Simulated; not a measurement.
# What r²SCAN and CCSD(T) cost for C4H5ClN2O

C4H5ClN2O (SMILES COc1c[nH]nc1Cl) has 13 atoms, and is taken here as neutral and with spin multiplicity 1. A run at the CCSD(T)/def2-SVP level (141 basis functions) took 83 s, on 2 threads of an Intel Xeon at 2.5 GHz (Skylake/Cascade Lake). Every run below took under five minutes.

Neighbour distances include: C–Cl 1.72 Å, C–O 1.34 to 1.41 Å, N–N 1.34 Å, C–N 1.32 to 1.37 Å. Single points, run with an electronic-structure code. Hardware for each run: 2 threads of an Intel Xeon at 2.5 GHz (Skylake/Cascade Lake).

| Method | Basis | Energy (hartree) | Correlation energy (hartree) | Wall time | Notes |
| --- | --- | --- | --- | --- | --- |
| MP2 | def2-TZVPP (329 functions) | −799.19577 | −1.47271 | 39 s | 12 frozen orbitals |
| CCSD(T) | def2-SVP (141 functions) | −798.43861 | −1.26372 | 83 s | 12 frozen orbitals |

No ratio is drawn from the two times, since the runs differ in settings.

Another geometry was used too. Neighbour distances include: C–Cl 1.69 Å, C–O 1.35 to 1.41 Å, N–N 1.33 Å, C–N 1.32 to 1.36 Å. Single point, run with an electronic-structure code. Settings: def2-SVP (141 functions); no search from other starts. r²SCAN-D4 took 5.1 s on 2 threads of an Intel Xeon at 2.5 GHz (Skylake/Cascade Lake). Result: energy −799.70738 hartree, HOMO–LUMO gap 5.07 eV.

The CCSD(T)/def2-SVP run was launched with `dft run input.yaml --threads 2 --pin off --max-ram 5220MiB --events-out events.jsonl --progress --plain --runs-dir runs`.

Times are wall-clock times, each measured once on a shared host, where other jobs can slow it. The program was a development build of December 2026, and later builds may differ in speed. Unless noted, its times include a search for a lower state from other starts. Results belong to these settings; their convergence is not shown here.
